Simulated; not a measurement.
# CHAlFO2 at 2 levels of theory: results, times and hardware

CHAlFO2 (SMILES O=[C]([O-])[AlH][F]) has 6 atoms, and is taken here with a charge of −1 and with spin multiplicity 1. A run at the r²SCAN-D4/def2-SVPD level (121 basis functions) took 3.6 s, on 2 threads of an Intel Xeon at 2.5 GHz (Skylake/Cascade Lake). Every run below took under ten seconds.

Neighbour distances: Al–F 1.70 Å, Al–C 2.01 Å, C–O 1.22 to 1.25 Å, Al–H 1.57 Å. Single points, run with an electronic-structure code. Hardware for each run: 2 threads of an Intel Xeon at 2.5 GHz (Skylake/Cascade Lake).

| Method | Basis | Energy (hartree) | HOMO–LUMO gap (eV) | Wall time | Notes |
| --- | --- | --- | --- | --- | --- |
| r²SCAN-D4 | def2-SVPD (121 functions) | −531.12485 | 2.64 | 3.6 s | no search from other starts |
| HF | STO-3G (30 functions) | −522.52592 | – | 0.37 s |  |

No cost ratio is given, since the runs differ in settings.

The r²SCAN-D4/def2-SVPD run was launched with `dft run input.yaml --threads 2 --pin off --max-ram 4350MiB --events-out events.jsonl --progress --plain --runs-dir runs`.

Each time is the wall time of a single run on a shared host, where other jobs can slow it. The times of the program are those of a development build of December 2026. Unless noted, its times include a search for a lower state from other starts. The results hold for the settings shown, and need not be converged.
